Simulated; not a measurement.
# How long does r²SCAN take for C2H5Ge?

C2H5Ge (SMILES C=[C-][GeH3]) has 8 atoms, and is taken here with a charge of −1 and with spin multiplicity 1. A run at the r²SCAN-D4/def2-SVPD level (118 basis functions) finished in 2.1 s, on 2 threads of an Arm Neoverse V1. Every run below took under ten seconds.

Neighbour distances: Ge–C 1.94 Å, C–C 1.33 Å, Ge–H 1.56 to 1.63 Å, C–H 1.10 Å. Single points, computed with an electronic-structure code. Hardware for each run: 2 threads of an Arm Neoverse V1.

| Method | Basis | Energy (hartree) | Wall time | Notes |
| --- | --- | --- | --- | --- |
| r²SCAN-D4 | def2-SVPD (118 functions) | −2155.76799 | 2.1 s | no search from other starts |
| HF | STO-3G (33 functions) | −2129.17758 | 0.14 s |  |

No ratio is drawn from the two times, since the runs differ in settings.

The r²SCAN-D4/def2-SVPD run was launched with `dft run input.yaml --threads 2 --pin off --max-ram 4350MiB --events-out events.jsonl --progress --plain --runs-dir runs`.

Times are wall-clock times, each measured once on a host shared with other jobs, which makes it rough. The program was a development build of December 2026, and later builds may differ in speed. Unless noted, its times include a search for a lower state from other starts. The results hold for the settings shown, and need not be converged.
